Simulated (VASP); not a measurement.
# The cost of calculations on SnH2ICl

The system is SnH2ICl in a periodic box. A run at the SCAN level (5 atoms, 1×1×1 k mesh) finished in 10 min in VASP, with 1 MPI rank on an AMD EPYC 9R45 (Zen 5).

Cell: 5 atoms, edges of 13.000, 12.000 and 13.000 Å, angles of 90°. Single points with forces and stress, computed with VASP 6.6.1. Settings: plane waves to 520 eV with PAW (Cl, H, I, Sn_d); a 1×1×1 k mesh; no spin polarisation. Each run used 1 MPI rank on an AMD EPYC 9R45 (Zen 5).

| Method | Gap (eV) | Largest force (eV/Å) | Wall time | Notes |
| --- | --- | --- | --- | --- |
| PBE | 4.08 | 0.380 | 2.2 min |  |
| SCAN | 4.54 | 0.165 | 10 min | also fields on a grid |

No ratio is drawn from the two times, since the runs differ in settings. The gap is 0.46 eV wider with SCAN than with PBE.

The SCAN run was launched with `mpirun -np 1 vasp_gam > vasp.out`.

Times are wall-clock times, each measured once on a host shared with other jobs, which makes it rough. Gaps lie between the cell's highest filled and lowest empty level on the k mesh. The results hold for the settings shown, and need not be converged.
